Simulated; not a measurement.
# The cost of calculations on Ru2Pt2

Ru2Pt2 has 4 atoms, and is taken here as neutral and with spin multiplicity 5, which need not be its ground state. A run at the RPA@PBE/def2-TZVP level (160 basis functions) needed 13 s, on 4 threads of an Arm Neoverse V2, building on an earlier run. Every run below took under five minutes.

Neighbour distances: Ru–Pt 2.48 to 2.51 Å, Ru–Ru 2.24 Å. Single points, computed with an electronic-structure code. Settings: def2-TZVP (160 functions); unrestricted; no search from other starts; core potential; started from an earlier run.

| Method | Energy (hartree) | Correlation energy (hartree) | Wall time | Hardware | Notes |
| --- | --- | --- | --- | --- | --- |
| PBE-D4 | −428.67546 | – | 17 s | 2 threads, Arm Neoverse V1 |  |
| B97M-V | −428.42356 | – | 76 s | 4 threads, Arm Neoverse V2 |  |
| r²SCAN-D4 | −428.68198 | – | 73 s | 2 threads, Arm Neoverse V1 |  |
| B3LYP-D4 | −428.61930 | – | 24 s | 4 threads, Arm Neoverse V2 |  |
| r²SCAN0-D4 | −428.39259 | – | 58 s | 4 threads, Arm Neoverse V2 |  |
| ωB97X-V | −428.21983 | – | 99 s | 4 threads, Arm Neoverse V2 |  |
| MP2 | −426.77189 | −1.80197 | 14 s | 4 threads, Arm Neoverse V2 | no frozen orbitals |
| RPA@PBE | −427.31525 | −2.60516 | 13 s | 4 threads, Arm Neoverse V2 | no frozen orbitals |

No ratio to PBE-D4 is drawn for the higher levels, because of different hardware or a start from an earlier run. ⟨S²⟩ of the unrestricted determinant reaches 7.93, against 6.00 for a pure spin state.

The RPA@PBE run was launched with `dft run in.yaml --threads 4 --pin off --events-out ev --progress --plain --max-ram 3916MiB`.

Each time is the wall time of a single run on a host shared with other jobs, which makes it rough. The program was a development build of December 2026, and later builds may differ in speed. Results belong to these settings; their convergence is not shown here.
